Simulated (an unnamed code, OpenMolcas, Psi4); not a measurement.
# The cost of calculations on GeSiH6

GeSiH6 (SMILES [SiH3][GeH3]) has 8 atoms, and is taken here as neutral and with spin multiplicity 3, which need not be its ground state. A run at the CCSD(T)/cc-pVDZ level (75 basis functions) needed 83 s in the unnamed code, on 1 thread of an Arm Neoverse V1.

Neighbour distances: Ge–Si 2.38 Å, Ge–H 1.54 Å, Si–H 1.49 Å. Single points, computed with the unnamed code. Settings: cc-pVDZ (75 functions); unrestricted. Each run used 1 thread of an Arm Neoverse V1.

| Method | Energy (hartree) | Correlation energy (hartree) | Wall time | Notes |
| --- | --- | --- | --- | --- |
| SVWN5 | −2365.43400 | – | 9.6 s |  |
| revPBE | −2369.58654 | – | 45 s |  |
| HF | −2367.48941 | – | 29 s |  |
| B3LYP | −2369.87329 | – | 43 s |  |
| HSE06 | −2369.40341 | – | 2.9 min |  |
| ωB97M-V | −2369.62772 | – | 4.4 min |  |
| MP2 | −2367.70868 | −0.21927 | 23 s | 14 frozen orbitals |
| RPA@PBE | −2367.93188 | −0.49145 | 51 s | 14 frozen orbitals |
| CCSD(T) | −2367.76929 | −0.27988 | 83 s | 14 frozen orbitals |

No ratio to SVWN5 is drawn for the higher levels, because of different settings or searches for a lower state. MP2 gives 78 % of the correlation energy of CCSD(T).

The geometry is the same as above. Single points, computed with Psi4 1.11. Settings: cc-pVDZ (75 functions); unrestricted.

| Method | Energy (hartree) | Correlation energy (hartree) | Dipole (D) | Notes |
| --- | --- | --- | --- | --- |
| PBE | −2369.32430 | – | 0.36 |  |
| r²SCAN | −2369.75995 | – | 0.30 |  |
| HF | −2367.38906 | – | 1.63 | also forces |
| HSE06 | −2369.41980 | – | 0.38 | also forces |
| B2PLYP | −2369.23711 | – | – | 14 frozen orbitals; density fitting for correlation |
| MP2 | −2367.62376 | −0.23470 | – | 14 frozen orbitals |
| MP3 | −2367.66368 | −0.27462 | – | 14 frozen orbitals |

No ratio to PBE is drawn for the higher levels, since the runs differ in hardware or settings.

The geometry is the same as above. Single points, computed with OpenMolcas 26.06. Settings: cc-pVDZ (75 functions). Each run used 1 thread of an AMD EPYC 7R43 (Zen 3).

| Method | Energy (hartree) | Dipole (D) | Notes |
| --- | --- | --- | --- |
| PBE | −2369.32430 | 0.36 | unrestricted |
| TPSS | −2369.81629 | 0.27 | unrestricted |
| HF | −2367.48941 | 0.31 | unrestricted |
| PBE0 | −2369.41011 | 0.31 | unrestricted |
| CCSD(T) | −2367.76928 | – | 14 frozen orbitals; restricted open-shell |

The CCSD(T) (unnamed code) run was launched with `dft run input.yaml --threads 1 --pin off --max-ram 3480MiB --events-out events.jsonl --progress --plain --runs-dir runs`.

Times are wall-clock times, each measured once on a shared host, where other jobs can slow it. The times of the unnamed code are those of a development build of December 2026. Unless noted, its times include a search for a lower state from other starts. The results hold for the settings shown, and need not be converged.
